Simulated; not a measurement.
# How long does CCSD(T) take for Be2S?

Be2S has 3 atoms, and is taken here with a charge of +1 and with spin multiplicity 2. A run at the CCSD(T)/def2-TZVPP level (80 basis functions) took 1.4 s, on 4 threads of an Arm Neoverse V1, building on an earlier run. Every run below took under ten seconds.

Neighbour distances: Be–S 1.91 Å, Be–Be 1.92 Å. Single points, run with an electronic-structure code. Settings: unrestricted. Each one ran with 4 threads of an Arm Neoverse V1.

| Method | Basis | Energy (hartree) | Correlation energy (hartree) | Wall time | Notes |
| --- | --- | --- | --- | --- | --- |
| PBE-D4 | def2-TZVP (75 functions) | −427.15182 | – | 0.60 s | no search from other starts; started from an earlier run |
| r²SCAN-D4 | def2-TZVP (75 functions) | −427.34001 | – | 1.4 s | no search from other starts; started from an earlier run |
| PBE0-D4 | def2-TZVP (75 functions) | −427.19229 | – | 0.60 s |  |
| CCSD(T) | def2-TZVPP (80 functions) | −426.84418 | −0.30725 | 1.4 s | 5 frozen orbitals; no search from other starts; started from an earlier run |

No ratio to PBE-D4/def2-TZVP is drawn for r²SCAN-D4/def2-TZVP, PBE0-D4/def2-TZVP or CCSD(T)/def2-TZVPP, because of different settings or a start from an earlier run.

The CCSD(T)/def2-TZVPP run was launched with `dft run in.yaml --threads 4 --pin off --events-out ev --progress --plain --max-ram 3916MiB`.

Each time is the wall time of a single run on a host shared with other jobs, which makes it rough. The program was a development build of December 2026, and later builds may differ in speed. Unless noted, its times include a search for a lower state from other starts. Results belong to these settings; their convergence is not shown here.
